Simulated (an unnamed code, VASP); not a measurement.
# What PBE and r²SCAN cost for Th2CuP3O12

The system is a periodic cell of composition Th2CuP3O12. A run at the r²SCAN level (36 atoms, 3×3×3 k mesh) took 10 min in VASP, on one NVIDIA H100 GPU and 4 MPI ranks on an AMD EPYC 7R13 (Zen 3).

Starting cell: 36 atoms, space group C2/c, edges of 11.517, 11.517 and 7.019 Å, angles of 107.7°, 107.7° and 34°, 13.72 Å³ per atom. Relaxation of the atoms, computed with the unnamed code. Further output: populations and field gradients. Settings: plane waves to 420 eV with PAW; a 3×3×3 k mesh; no spin polarisation. PBE result: gap 3.07 eV.

Cell: 36 atoms, space group C2/c, edges of 11.517, 11.517 and 7.019 Å, angles of 107.7°, 107.7° and 34°, 13.72 Å³ per atom. Single point with forces, stress and field gradients, computed with VASP 6.6.1. Settings: plane waves to 800 eV with PAW (Cu, O, P, Th); a 3×3×3 k mesh; no spin polarisation. r²SCAN took 10 min on one NVIDIA H100 GPU and 4 MPI ranks on an AMD EPYC 7R13 (Zen 3). Result: gap 3.44 eV, pressure −0.9 GPa, largest force 0.812 eV/Å.

The forces show that the atoms are well away from equilibrium. The time of r²SCAN includes a first step with PBE, which took 3.7 min. A busy host probably lengthened the run of r²SCAN.

Each step of the r²SCAN run was launched with `mpirun -np 4 vasp_std > vasp.out`.

Each time is the wall time of a single run on a shared host, where other jobs can slow it. Other jobs may have used the GPU too. The unnamed code was a development build of December 2026. Gaps are read on the k mesh, which can miss the band edges. The results hold for the settings shown, and need not be converged.
